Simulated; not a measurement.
# What HF and r²SCAN cost for C3H5ClN2Si

C3H5ClN2Si (SMILES [SiH3]c1cc(Cl)[nH]n1) has 12 atoms, and is taken here as neutral and with spin multiplicity 1. A run at the r²SCAN-D4/def2-SVP level (131 basis functions) needed 3.3 s, on 2 threads of an Arm Neoverse V2. Every run below took under ten seconds.

Neighbour distances include: C–Cl 1.71 Å, Si–C 1.88 Å, N–N 1.33 Å, C–N 1.32 to 1.35 Å. Single points, computed with an electronic-structure code. Each one ran with 2 threads of an Arm Neoverse V2.
- r²SCAN-D4 (def2-SVP, 131 functions; no search from other starts): 3.3 s; energy −975.91013 hartree, HOMO–LUMO gap 5.42 eV
- HF (STO-3G, 48 functions): 0.26 s; energy −962.75767 hartree

No cost ratio is given, since the runs differ in settings.

The r²SCAN-D4/def2-SVP run was launched with `dft run input.yaml --threads 2 --pin off --max-ram 5220MiB --events-out events.jsonl --progress --plain --runs-dir runs`.

Times are wall-clock times, each measured once on a shared host, where other jobs can slow it. The program was a development build of December 2026, and later builds may differ in speed. Unless noted, its times include a search for a lower state from other starts. Results belong to these settings; their convergence is not shown here.
